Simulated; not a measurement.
# What PBE0 and CCSD(T) cost for CH2AlGaSn

CH2AlGaSn has 6 atoms, and is taken here with a charge of +1 and with spin multiplicity 2. A run at the CCSD(T)/def2-SVP level (100 basis functions) took 54 s, on 2 threads of an Intel Xeon at 2.5 GHz (Skylake/Cascade Lake). Every run below took under a minute.

Neighbour distances include: Al–Sn 2.89 Å, Sn–C 2.17 Å, Ga–C 2.18 Å, Al–C 1.91 Å. Single points, computed with an electronic-structure code. Settings: unrestricted; core potential. Each one ran with 2 threads of an Intel Xeon at 2.5 GHz (Skylake/Cascade Lake).
- PBE0 (def2-TZVPD, 208 functions; also forces): 32 s; energy −2420.23076 hartree
- MP2 (def2-TZVPP, 199 functions; 19 frozen orbitals): 55 s; energy −2418.03961 hartree, correlation energy −0.72087 hartree
- CCSD(T) (def2-SVP, 100 functions; 19 frozen orbitals): 54 s; energy −2417.43625 hartree, correlation energy −0.50273 hartree

No ratio to PBE0/def2-TZVPD is drawn for MP2/def2-TZVPP or CCSD(T)/def2-SVP, since the runs differ in settings.

The CCSD(T)/def2-SVP run was launched with `dft run input.yaml --threads 2 --pin off --max-ram 4350MiB --events-out events.jsonl --progress --plain --runs-dir runs`.

Each time is the wall time of a single run on a host shared with other jobs, which makes it rough. The program was a development build of December 2026, and later builds may differ in speed. Unless noted, its times include a search for a lower state from other starts. Results belong to these settings; their convergence is not shown here.
